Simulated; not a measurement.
# Timings for C2H6CdFN: MP2 and CCSD(T)

C2H6CdFN has 11 atoms, and is taken here as neutral and with spin multiplicity 3, which need not be its ground state. A run at the CCSD(T)/def2-SVP level (117 basis functions) needed 3.3 min, on 2 threads of an Arm Neoverse V1.

Neighbour distances include: Cd–F 1.96 Å, Cd–N 2.05 Å, Cd–C 2.62 Å, C–C 1.49 Å. Single points, computed with an electronic-structure code. Settings: unrestricted; core potential. Each one ran with 2 threads of an Arm Neoverse V1.

| Method | Basis | Energy (hartree) | Correlation energy (hartree) | Wall time | Notes |
| --- | --- | --- | --- | --- | --- |
| MP2 | def2-TZVPP (264 functions) | −401.46832 | −1.47803 | 31 s | 4 frozen orbitals |
| CCSD(T) | def2-SVP (117 functions) | −400.69873 | −1.03260 | 3.3 min | 4 frozen orbitals |

No cost ratio is given, since the runs differ in settings.

The CCSD(T)/def2-SVP run was launched with `dft run input.yaml --threads 2 --pin off --max-ram 5220MiB --events-out events.jsonl --progress --plain --runs-dir runs`.

Times are wall-clock times, each measured once on a shared host, where other jobs can slow it. The program was a development build of December 2026, and later builds may differ in speed. Unless noted, its times include a search for a lower state from other starts. Results belong to these settings; their convergence is not shown here.
